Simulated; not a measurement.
# Al2Sn30Te32: results and run times by method

The system is a supercell of composition Al2Sn30Te32. A run at the HSE06 level (64 atoms, 1×1×1 shifted k mesh) needed 2.3 min, on one NVIDIA H100 GPU and 4 threads of an AMD EPYC 7R13 (Zen 3).

Cell: 64 atoms, edges of 12.569 Å, angles of 90°, 31.03 Å³ per atom. Single points with forces, populations, fields on a grid and analysis of states, computed with an electronic-structure code. Settings: a 1×1×1 shifted k mesh; no spin polarisation; symmetry off. Each one ran with one NVIDIA H100 GPU and 4 threads of an AMD EPYC 7R13 (Zen 3).

| Method | Basis | Gap (eV) | Largest force (eV/Å) | Wall time |
| --- | --- | --- | --- | --- |
| r²SCAN | PAW, 500 eV | 0.25 | 0.021 | 25 s |
| HSE06 | PAW, 420 eV | – | 0.025 | 2.3 min |

No cost ratio is given, since the runs differ in settings. At one k point in this cell, the results of HSE06 may be off.

The HSE06 run was launched with `dft run in.yaml --threads 4 --pin off --max-ram 61750MiB --runs-dir r --events-out ev --progress --plain --backend cuda --devices 0, --max-vram 37GiB`.

Times are wall-clock times, each measured once on a host shared with other jobs, which makes it rough. Other jobs may have used the GPU too. The program was a development build of December 2026, and later builds may differ in speed. Gaps lie between the cell's highest filled and lowest empty level on the k mesh. Results belong to these settings; their convergence is not shown here.
